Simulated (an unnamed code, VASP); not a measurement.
# Timings for ScGaS3: PBEsol and r²SCAN

The system is a crystal of composition ScGaS3. A relaxation of cell and atoms at the r²SCAN+rVV10 level (10 atoms, 4×4×4 k mesh) needed 1.9 min in the unnamed code, on 4 threads of an Arm Neoverse V1.

Starting cell: 10 atoms, space group R3c, edges of 6.711 Å, angles of 56.1°, 19.47 Å³ per atom. Relaxation of cell and atoms, computed with the unnamed code. Settings: plane waves to 500 eV with PAW; a 4×4×4 k mesh; no spin polarisation. r²SCAN+rVV10 took 1.9 min on 4 threads of an Arm Neoverse V1. Result: relaxed volume 19.77 Å³/atom, gap 1.80 eV.

The cell is the same as at the start above. Single point with forces and stress, computed with VASP 6.6.1. Settings: plane waves to 500 eV with PAW (Ga_d, S, Sc_sv); a 4×4×4 k mesh; no spin polarisation; PBEsol with 1 MPI rank on an AMD EPYC (Zen 5). Result: gap 1.55 eV, pressure 0.1 GPa, largest force 0.021 eV/Å.

The r²SCAN+rVV10 run was launched with `dft run input.yaml --threads 4 --pin off --max-ram 4608MiB --backend cpu --events-out ev --progress --plain --runs-dir out`.

Times are wall-clock times, each measured once on a host shared with other jobs, which makes it rough. The unnamed code was a development build of December 2026, and later builds may differ in speed. Gaps are read on the k mesh, which can miss the band edges. The results hold for the settings shown, and need not be converged.
